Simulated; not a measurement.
# How long does PBE0 take for C2H6Sn?

C2H6Sn has 9 atoms, and is taken here with a charge of −1 and with spin multiplicity 2. A run at the PBE0-D4/def2-TZVPD level (184 basis functions) took 3.1 s, on 4 threads of an Arm Neoverse V2, building on an earlier run. Every run below took under ten seconds.

Neighbour distances: Sn–C 2.19 Å, C–H 1.09 to 1.10 Å. Single points, run with an electronic-structure code. Settings: def2-TZVPD (184 functions); unrestricted; no search from other starts; core potential; started from an earlier run. Each one ran with 4 threads of an Arm Neoverse V2.

| Method | Energy (hartree) | Wall time |
| --- | --- | --- |
| PBE-D4 | −294.04213 | 2.6 s |
| r²SCAN-D4 | −294.18747 | 6.0 s |
| PBE0-D4 | −294.06579 | 3.1 s |

No ratio to PBE-D4 is drawn for r²SCAN-D4 or PBE0-D4, because of a start from an earlier run. The highest filled level lies above zero in at least one run, where the extra charge is then held only by the finite basis.

The PBE0-D4 run was launched with `dft run in.yaml --threads 4 --pin off --events-out ev --progress --plain --max-ram 3916MiB`.

Times are wall-clock times, each measured once on a shared host, where other jobs can slow it. The times of the program are those of a development build of December 2026. Results belong to these settings; their convergence is not shown here.
